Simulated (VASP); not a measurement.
# What PBE and HSE06 cost for Mg24H49

The system is a supercell of composition Mg24H49. A run at the HSE06 level (73 atoms, 1×1×1 k mesh) took 26 min in VASP, with 1 MPI rank on an AMD EPYC (Zen 5).

Cell: 73 atoms, edges of 9.124, 9.124 and 9.062 Å, angles of 90°, 10.33 Å³ per atom. Single points with forces, stress, populations and field gradients, run with VASP 6.6.1. Settings: plane waves to 520 eV with PAW (H, Mg); spin-polarised; total moment held.

| Method | k mesh | Pressure (GPa) | Largest force (eV/Å) | Net moment (μB) | Wall time | Hardware | Notes |
| --- | --- | --- | --- | --- | --- | --- | --- |
| PBE | 2×2×2 shifted | −1.1 | 0.282 | 1.00 | 3.6 min | 4 MPI ranks, AMD EPYC 7R43 (Zen 3) |  |
| HSE06 | 1×1×1 | −1.8 | 0.234 | 1.00 | 26 min | 1 MPI rank, AMD EPYC (Zen 5) | PRECFOCK = Fast |
| PBE0 | 1×1×1 | −1.8 | 0.237 | 1.00 | 4.4 min | 1 × NVIDIA H100 + 1 MPI rank, AMD EPYC 7R13 (Zen 3) | PRECFOCK = Fast |

No ratio to PBE is drawn for HSE06 or PBE0, since the runs differ in hardware and settings. The times of HSE06 and PBE0 include a first step with PBE, which took 6.7 min and 1.7 min. A busy host probably lengthened the run of PBE0.

Each step of the HSE06 run was launched with `mpirun -np 1 vasp_std > vasp.out`.

Times are wall-clock times, each measured once on a shared host, where other jobs can slow it. Other jobs may have used the GPU too. Results belong to these settings; their convergence is not shown here.
